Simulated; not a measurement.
# What PBE and r²SCAN cost for ScRuSi

The system is a crystal of composition ScRuSi. A run at the r²SCAN level (9 atoms, 6×6×10 k mesh) needed 3.4 min, on 2 threads of an Arm Neoverse V2. Every run below took under five minutes.

Cell: 9 atoms, space group P-62m, edges of 6.903, 6.903 and 3.392 Å, angles of 90°, 90° and 120°, 15.56 Å³ per atom. Single points with forces, stress, bands on a path, DOS, Bader charges and populations, computed with an electronic-structure code. Settings: a 6×6×10 k mesh; no spin polarisation. Each one ran with 2 threads of an Arm Neoverse V2.

| Method | Basis | Gap (eV) | Pressure (GPa) | Largest force (eV/Å) | Wall time | Notes |
| --- | --- | --- | --- | --- | --- | --- |
| LDA | PAW, 420 eV | none | −9.2 | 0.129 | 2.1 min | also fields on a grid |
| PBE | PAW, 420 eV | none | 0.0 | 0.004 | 2.2 min |  |
| r²SCAN | PAW, 500 eV | none | −2.1 | 0.112 | 3.4 min | also fields on a grid |

No ratio to PBE is drawn for r²SCAN, since the runs differ in settings.

The r²SCAN run was launched with `dft run input.yaml --threads 2 --pin off --max-ram 5120MiB --backend cpu --events-out ev --progress --plain --runs-dir out`.

Each time is the wall time of a single run on a host shared with other jobs, which makes it rough. The program was a development build of December 2026, and later builds may differ in speed. Results belong to these settings; their convergence is not shown here.
